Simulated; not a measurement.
# Cs3F2 at 6 levels of theory: results, times and hardware

Cs3F2 has 5 atoms, and is taken here as neutral and with spin multiplicity 2. A run at the CCSD(T)/def2-SVP level (100 basis functions) took 42 s, on 4 threads of an Arm Neoverse V1, building on an earlier run. Every run below took under a minute.

Neighbour distances: Cs–Cs 4.93 to 5.12 Å, Cs–F 2.57 to 2.64 Å. Single points, run with an electronic-structure code. Settings: unrestricted; no search from other starts; core potential; started from an earlier run. Each run used 4 threads of an Arm Neoverse V1.

| Method | Basis | Energy (hartree) | Correlation energy (hartree) | Dipole (D) | Wall time | Notes |
| --- | --- | --- | --- | --- | --- | --- |
| PBE-D4 | def2-TZVP (149 functions) | −260.25215 | – | 1.90 | 4.1 s | also forces |
| r²SCAN-D4 | def2-TZVP (149 functions) | −260.36454 | – | – | 9.0 s |  |
| HSE06-D4 | def2-TZVP (149 functions) | −260.20955 | – | – | 5.5 s |  |
| PBE0-D4 | def2-TZVP (149 functions) | −260.22221 | – | – | 5.5 s |  |
| r²SCANh-D4 | def2-TZVP (149 functions) | −260.33065 | – | – | 9.5 s |  |
| CCSD(T) | def2-SVP (100 functions) | −258.97701 | −0.54057 | – | 42 s | 2 frozen orbitals |

No ratio to PBE-D4/def2-TZVP is drawn for the higher levels, since the runs differ in settings.

The CCSD(T)/def2-SVP run was launched with `dft run in.yaml --threads 4 --pin off --events-out ev --progress --plain --max-ram 3916MiB`.

Times are wall-clock times, each measured once on a host shared with other jobs, which makes it rough. The times of the program are those of a development build of December 2026. Results belong to these settings; their convergence is not shown here.
